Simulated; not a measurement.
The cost of calculations on CH5FGeSi

CH5FGeSi (SMILES [F][GeH]1[CH2][SiH2]1) has 9 atoms, and is taken here as neutral and with spin multiplicity 1. A run at the CCSD(T)/def2-TZVPP level (222 basis functions) finished in 56 s, on 4 threads of an Intel Xeon at 2.8 GHz. Every run below took under a minute.

Neighbour distances include: Ge–Si 2.30 Å, Ge–F 1.74 Å, Ge–C 1.98 Å, Si–C 1.90 Å. Single points, computed with an electronic-structure code. Each one ran with 4 threads of an Intel Xeon at 2.8 GHz.

Method     Basis                       Energy (hartree)  Correlation energy (hartree)  HOMO–LUMO gap (eV)  Dipole (D)  Wall time  Notes
LDA        def2-TZVPP (222 functions)  −2502.17071       –                             4.00                –           0.95 s
revPBE-D4  def2-TZVPP (222 functions)  −2507.26701       –                             4.15                –           1.4 s
B97M-V     def2-TZVPP (222 functions)  −2507.02047       –                             4.56                –           5.5 s
r²SCAN-D4  def2-TZVPP (222 functions)  −2507.41620       –                             4.59                2.27        3.1 s      also forces
HSE06-D4   def2-TZVPP (222 functions)  −2506.97815       –                             5.27                –           2.4 s
PBE0-D4    def2-TZVPP (222 functions)  −2506.99122       –                             6.04                –           2.1 s
ωB97X-V    def2-TZVPP (222 functions)  −2507.23291       –                             10.28               –           5.5 s
PBE-QIDH   def2-TZVPP (222 functions)  −2506.55454       –                             –                   –           3.9 s      16 frozen orbitals
MP2        def2-QZVPP (423 functions)  −2505.73593       −1.10449                      –                   –           14 s       16 frozen orbitals
RPA@PBE    def2-TZVPP (222 functions)  −2505.79517       −1.29119                      –                   –           3.0 s      16 frozen orbitals
CCSD(T)    def2-TZVPP (222 functions)  −2505.43094       −0.85706                      –                   –           56 s       16 frozen orbitals

With matching settings and hardware, PBE-QIDH/def2-TZVPP took about 2.7 times as long as revPBE-D4/def2-TZVPP, RPA@PBE/def2-TZVPP about 2.1 times and CCSD(T)/def2-TZVPP about 38 times. No ratio to revPBE-D4/def2-TZVPP is drawn for r²SCAN-D4/def2-TZVPP or MP2/def2-QZVPP, since the runs differ in settings.

The CCSD(T)/def2-TZVPP run was launched with:
    dft run in.yaml --threads 4 --pin off --events-out ev --progress --plain --max-ram 10444MiB

Each time is the wall time of a single run on a host shared with other jobs, which makes it rough. The program was a development build of December 2026, and later builds may differ in speed. Unless noted, its times include a search for a lower state from other starts. Results belong to these settings; their convergence is not shown here.
